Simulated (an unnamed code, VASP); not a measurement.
# What r²SCAN cost for NaNbCl6

The system is a crystal of composition NaNbCl6. A relaxation of cell and atoms at the r²SCAN+rVV10 level (8 atoms, 4×4×4 k mesh) needed 96 min in VASP, with 1 MPI rank on an Intel Xeon.

Starting cell: 8 atoms, space group Fm-3m, edges of 7.300 Å, angles of 60°, 34.38 Å³ per atom. Relaxation of cell and atoms, computed with VASP 6.6.1. Settings: plane waves to 550 eV with PAW (Cl, Na_pv, Nb_sv); a 4×4×4 k mesh; no spin polarisation. r²SCAN+rVV10 took 96 min with 1 MPI rank on an Intel Xeon. Result: relaxed volume 33.22 Å³/atom, gap 2.46 eV.

The time of r²SCAN+rVV10 includes a first relaxation with PBE, which took 21 min.

Starting cell: 8 atoms, space group P1, edges of 7.247, 7.262 and 7.293 Å, angles of 62°, 60° and 60.6°, 34.57 Å³ per atom. Relaxation of cell and atoms, run with the unnamed code. Settings: plane waves to 420 eV with PAW; a 4×4×4 k mesh; no spin polarisation; PBEsol. Result: relaxed volume 26.13 Å³/atom, gap 2.29 eV.

Each step of the r²SCAN+rVV10 run was launched with `mpirun -np 1 vasp_std > vasp.out`.

Times are wall-clock times, each measured once on a host shared with other jobs, which makes it rough. Gaps are read on the k mesh, which can miss the band edges. Results belong to these settings; their convergence is not shown here.
